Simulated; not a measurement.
# CBCl2N: results and run times by method

CBCl2N has 5 atoms, and is taken here as neutral and with spin multiplicity 3, which need not be its ground state. A run at the PBE0-D4/def2-TZVP level (167 basis functions) finished in 26 s, on 4 threads of an Arm Neoverse V1. Every run below took under a minute.

Neighbour distances: B–Cl 1.74 Å, C–N 1.17 Å, B–C 1.54 Å. Single points, run with an electronic-structure code. Settings: def2-TZVP (167 functions); unrestricted; no search from other starts. Each run used 4 threads of an Arm Neoverse V1.
- PBE-D4 (started from an earlier run): 3.5 s; energy −1037.57222 hartree
- r²SCAN-D4 (started from an earlier run): 13 s; energy −1037.95771 hartree
- PBE0-D4: 26 s; energy −1037.62945 hartree

No ratio to PBE-D4 is drawn for r²SCAN-D4 or PBE0-D4, because of different settings or a start from an earlier run.

The PBE0-D4 run was launched with `dft run in.yaml --threads 4 --pin off --events-out ev --progress --plain --max-ram 3916MiB`.

Times are wall-clock times, each measured once on a shared host, where other jobs can slow it. The times of the program are those of a development build of December 2026. The results hold for the settings shown, and need not be converged.
